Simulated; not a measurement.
# How long does CCSDT(Q) take for CHOSi?

CHOSi has 4 atoms, and is taken here as neutral and with spin multiplicity 4, which need not be its ground state. A run at the CCSDT(Q)/cc-pVTZ level (108 basis functions) took 94 s, on one NVIDIA H100 GPU and 2 threads of an AMD EPYC 7R13 (Zen 3).

Neighbour distances: Si–O 1.51 Å, Si–C 1.73 Å, C–H 1.09 Å. Single points, computed with an electronic-structure code.

| Method | Basis | Energy (hartree) | Correlation energy (hartree) | Dipole (D) | Wall time | Hardware | Notes |
| --- | --- | --- | --- | --- | --- | --- | --- |
| PBE | cc-pVTZ (108 functions) | −402.99151 | – | – | 3.9 s | 1 × NVIDIA H100 + 2 threads, AMD EPYC 7R13 (Zen 3) | unrestricted |
| r²SCAN | cc-pVTZ (108 functions) | −403.18869 | – | 4.12 | 3.5 s | 1 × NVIDIA H100 + 2 threads, AMD EPYC 7R13 (Zen 3) | unrestricted; also forces |
| HF | cc-pVTZ (108 functions) | −402.13273 | – | – | 3.2 s | 1 thread, AMD EPYC 7R13 (Zen 3) | unrestricted |
| B3LYP | cc-pVTZ (108 functions) | −403.28328 | – | – | 2.8 s | 1 × NVIDIA H100 + 2 threads, AMD EPYC 7R13 (Zen 3) | unrestricted |
| HSE06 | cc-pVTZ (108 functions) | −403.00175 | – | – | 7.5 s | 1 × NVIDIA H100 + 2 threads, AMD EPYC 7R13 (Zen 3) | unrestricted |
| PBE0 | cc-pVTZ (108 functions) | −403.01346 | – | 4.30 | 3.7 s | 1 × NVIDIA H100 + 2 threads, AMD EPYC 7R13 (Zen 3) | unrestricted; also forces |
| B2PLYP | cc-pVTZ (108 functions) | −403.06573 | – | – | 14 s | 1 × NVIDIA H100 + 2 threads, AMD EPYC 7R13 (Zen 3) | 7 frozen orbitals; unrestricted |
| MP2 | cc-pVDZ (51 functions) | −402.41209 | −0.35329 | – | 4.1 s | 1 thread, Intel Xeon Platinum 8375C (Ice Lake) | 7 frozen orbitals; restricted open-shell; also forces |
| RPA@PBE | cc-pVTZ (108 functions) | −402.82154 | −0.73959 | – | 13 s | 1 × NVIDIA H100 + 2 threads, AMD EPYC 7R13 (Zen 3) | 7 frozen orbitals; unrestricted |
| CCSD(T) | cc-pVTZ (108 functions) | −402.60445 | −0.47170 | – | 16 s | 1 × NVIDIA H100 + 2 threads, AMD EPYC 7R13 (Zen 3) | 7 frozen orbitals; unrestricted; also forces |
| CCSD(T) | def2-QZVPP (214 functions) | −402.65506 | −0.50144 | – | 80 s | 4 threads, Arm Neoverse V2 | 7 frozen orbitals; unrestricted |
| CCSDT(Q) | cc-pVTZ (108 functions) | −402.60785 | −0.47511 | – | 94 s | 1 × NVIDIA H100 + 2 threads, AMD EPYC 7R13 (Zen 3) | 7 frozen orbitals; unrestricted |

No ratio to PBE/cc-pVTZ is drawn for the higher levels, because of different hardware or settings or searches for a lower state. CCSDT(Q)/cc-pVTZ lies 3.40 millihartree below CCSD(T)/cc-pVTZ.

The CCSDT(Q)/cc-pVTZ run was launched with `dft run in.yaml --threads 2 --pin off --events-out ev --progress --plain --max-ram 24576MiB --backend cuda --devices 0, --max-vram 18GiB`.

Each time is the wall time of a single run on a host shared with other jobs, which makes it rough. Other jobs may have used the GPU too. The program was a development build of December 2026, and later builds may differ in speed. Unless noted, its times include a search for a lower state from other starts. Results belong to these settings; their convergence is not shown here.
